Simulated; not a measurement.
# What HF and r²SCAN cost for C3H8BZn

C3H8BZn has 13 atoms, and is taken here with a charge of +1 and with spin multiplicity 1. A run at the r²SCAN-D4/def2-SVP level (127 basis functions) took 3.3 s, on 2 threads of an Arm Neoverse V1. Every run below took under ten seconds.

Neighbour distances include: Zn–B 2.09 Å, C–C 1.40 to 1.47 Å, B–C 1.71 Å, C–H 1.08 to 1.10 Å. Single points, computed with an electronic-structure code. Hardware for each run: 2 threads of an Arm Neoverse V1.

| Method | Basis | Energy (hartree) | Wall time | Notes |
| --- | --- | --- | --- | --- |
| r²SCAN-D4 | def2-SVP (127 functions) | −1922.59662 | 3.3 s | no search from other starts |
| HF | STO-3G (46 functions) | −1898.29226 | 1.4 s |  |

No cost ratio is given, since the runs differ in settings.

The r²SCAN-D4/def2-SVP run was launched with `dft run input.yaml --threads 2 --pin off --max-ram 4350MiB --events-out events.jsonl --progress --plain --runs-dir runs`.

Times are wall-clock times, each measured once on a shared host, where other jobs can slow it. The times of the program are those of a development build of December 2026. Unless noted, its times include a search for a lower state from other starts. Results belong to these settings; their convergence is not shown here.
